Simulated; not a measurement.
# What r²SCAN and CCSD(T) cost for C4H9FOS2

C4H9FOS2 (SMILES CSC(C)(F)S(C)=O) has 17 atoms, and is taken here as neutral and with spin multiplicity 1. A run at the CCSD(T)/def2-SVP level (165 basis functions) took 54 s, on 4 threads of an Arm Neoverse V2.

Neighbour distances include: S–O 1.51 Å, C–S 1.82 to 1.92 Å, C–F 1.38 Å, C–C 1.51 Å. Single points, run with an electronic-structure code. Each run used 4 threads of an Arm Neoverse V2.

| Method | Basis | Energy (hartree) | Correlation energy (hartree) | Wall time | Notes |
| --- | --- | --- | --- | --- | --- |
| MP2 | def2-TZVPP (396 functions) | −1127.72264 | −1.54992 | 11 s | 16 frozen orbitals |
| CCSD(T) | def2-SVP (165 functions) | −1126.80558 | −1.33127 | 54 s | 16 frozen orbitals |

No cost ratio is given, since the runs differ in settings.

Another geometry was used too. Neighbour distances include: S–O 1.46 Å, C–S 1.82 to 1.92 Å, C–F 1.37 Å, C–C 1.51 Å. Single point, run with an electronic-structure code. Settings: def2-SVP (165 functions); no search from other starts. r²SCAN-D4 took 2.2 s on 4 threads of an Arm Neoverse V2. Result: energy −1128.50905 hartree.

The CCSD(T)/def2-SVP run was launched with `dft run input.yaml --threads 4 --pin off --max-ram 7830MiB --events-out events.jsonl --progress --plain --runs-dir runs`.

Times are wall-clock times, each measured once on a shared host, where other jobs can slow it. The program was a development build of December 2026, and later builds may differ in speed. Unless noted, its times include a search for a lower state from other starts. Results belong to these settings; their convergence is not shown here.
